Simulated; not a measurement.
# How long does PBE0 take for Cd13H30S13?

Cd13H30S13 has 56 atoms, and is taken here with a charge of −1 and with spin multiplicity 2. A run at the PBE0-D4/def2-TZVP level (1181 basis functions) took 25 s, on one NVIDIA H100 GPU and 11 threads of an AMD EPYC 7R13 (Zen 3). Every run below took under a minute.

Neighbour distances: Cd–Cd 3.21 Å, Cd–S 2.50 to 3.04 Å, Cd–H 1.67 to 1.99 Å, S–H 1.35 to 1.38 Å. Single points, run with an electronic-structure code. Settings: def2-TZVP (1181 functions); unrestricted; no search from other starts; density fitting; core potential. Each run used one NVIDIA H100 GPU and 11 threads of an AMD EPYC 7R13 (Zen 3).
- PBE-D4 (started from an earlier run): 13 s; energy −7373.97759 hartree
- PBE0-D4: 25 s; energy −7374.29291 hartree

No cost ratio is given, since the runs differ in settings.

The PBE0-D4 run was launched with `dft run in.yaml --threads 11 --pin off --events-out ev --progress --plain --max-ram 174080MiB --backend cuda --devices 0, --max-vram 75GiB`.

Times are wall-clock times, each measured once on a shared host, where other jobs can slow it. The times of the program are those of a development build of December 2026. The results hold for the settings shown, and need not be converged.
